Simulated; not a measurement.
# C5H8SeSi at 3 levels of theory: results, times and hardware

C5H8SeSi (SMILES Cc1cc([SiH3])c[se]1) has 15 atoms, and is taken here as neutral and with spin multiplicity 1. A run at the CCSD(T)/def2-SVP level (160 basis functions) took 2.3 min, on 2 threads of an Intel Xeon at 2.5 GHz (Skylake/Cascade Lake). Every run below took under five minutes.

Neighbour distances include: C–Se 1.87 to 1.89 Å, Si–C 1.87 Å, C–C 1.37 to 1.50 Å, Si–H 1.49 Å. Single points, run with an electronic-structure code. Each one ran with 2 threads of an Intel Xeon at 2.5 GHz (Skylake/Cascade Lake).
- MP2 (def2-TZVPP, 357 functions; 19 frozen orbitals): 57 s; energy −2884.04409 hartree, correlation energy −1.21472 hartree
- CCSD(T) (def2-SVP, 160 functions; 19 frozen orbitals): 2.3 min; energy −2883.32041 hartree, correlation energy −1.10286 hartree

No ratio is drawn from the two times, since the runs differ in settings.

Another geometry was used too. Neighbour distances include: C–Se 1.86 to 1.88 Å, Si–C 1.88 Å, C–C 1.36 to 1.49 Å, Si–H 1.46 to 1.47 Å. Single point, run with an electronic-structure code. Settings: def2-SVP (160 functions); no search from other starts. r²SCAN-D4 took 9.0 s on 2 threads of an Intel Xeon at 2.5 GHz (Skylake/Cascade Lake). Result: energy −2885.70098 hartree, HOMO–LUMO gap 4.50 eV.

The CCSD(T)/def2-SVP run was launched with `dft run input.yaml --threads 2 --pin off --max-ram 5220MiB --events-out events.jsonl --progress --plain --runs-dir runs`.

Times are wall-clock times, each measured once on a host shared with other jobs, which makes it rough. The program was a development build of December 2026, and later builds may differ in speed. Unless noted, its times include a search for a lower state from other starts. The results hold for the settings shown, and need not be converged.
